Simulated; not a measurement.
# The cost of calculations on C4H8Si

C4H8Si has 13 atoms, and is taken here as neutral and with spin multiplicity 1. A run at the CCSD(T)/def2-SVP level (114 basis functions) took 11 s, on 2 threads of an Intel Xeon at 2.7 GHz. Every run below took under a minute.

Neighbour distances: Si–C 1.87 to 2.30 Å, C–C 1.35 to 1.52 Å, Si–H 1.50 Å, C–H 1.10 Å. Single points, run with an electronic-structure code. Each one ran with 2 threads of an Intel Xeon at 2.7 GHz.
- MP2 (def2-TZVPP, 278 functions; 9 frozen orbitals): 8.7 s; energy −445.87449 hartree, correlation energy −0.78442 hartree
- CCSD(T) (def2-SVP, 114 functions; 9 frozen orbitals): 11 s; energy −445.54344 hartree, correlation energy −0.72654 hartree

No ratio is drawn from the two times, since the runs differ in settings.

The CCSD(T)/def2-SVP run was launched with `dft run input.yaml --threads 2 --pin off --max-ram 4350MiB --events-out events.jsonl --progress --plain --runs-dir runs`.

Times are wall-clock times, each measured once on a shared host, where other jobs can slow it. The times of the program are those of a development build of December 2026. Unless noted, its times include a search for a lower state from other starts. The results hold for the settings shown, and need not be converged.
